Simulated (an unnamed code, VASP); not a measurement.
# VCo2Ge at 2 levels of theory: results, times and hardware

The system is a crystal of composition VCo2Ge. A relaxation of cell and atoms at the r²SCAN level (4 atoms, 14×14×14 k mesh) finished in 6.0 min in the unnamed code, on 1 thread of an Arm Neoverse V1.

Starting cell: 4 atoms, space group Fm-3m, edges of 4.080 Å, angles of 60°, 12.01 Å³ per atom. Relaxation of cell and atoms, run with the unnamed code. Further output: populations. Settings: plane waves to 500 eV with PAW; a 14×14×14 k mesh; spin-polarised. r²SCAN took 6.0 min on 1 thread of an Arm Neoverse V1. Result: relaxed volume 11.72 Å³/atom, no gap, net moment 3.00 μB.

The cell is the same as at the start above. Single point with populations, run with VASP 6.6.1. Settings: plane waves to 600 eV with PAW (Co, Ge_d, V_sv); a 6×6×6 k mesh; spin-polarised; PBE. Result: no gap, pressure 0.0 GPa, net moment 2.99 μB.

The r²SCAN run was launched with `dft run input.yaml --threads 1 --pin off --max-ram 2560MiB --backend cpu --events-out ev --progress --plain --runs-dir out`.

Each time is the wall time of a single run on a shared host, where other jobs can slow it. The unnamed code was a development build of December 2026, and later builds may differ in speed. With spin, its times can include a search for a lower state. Some runs may not have reached the lowest state. Results belong to these settings; their convergence is not shown here.
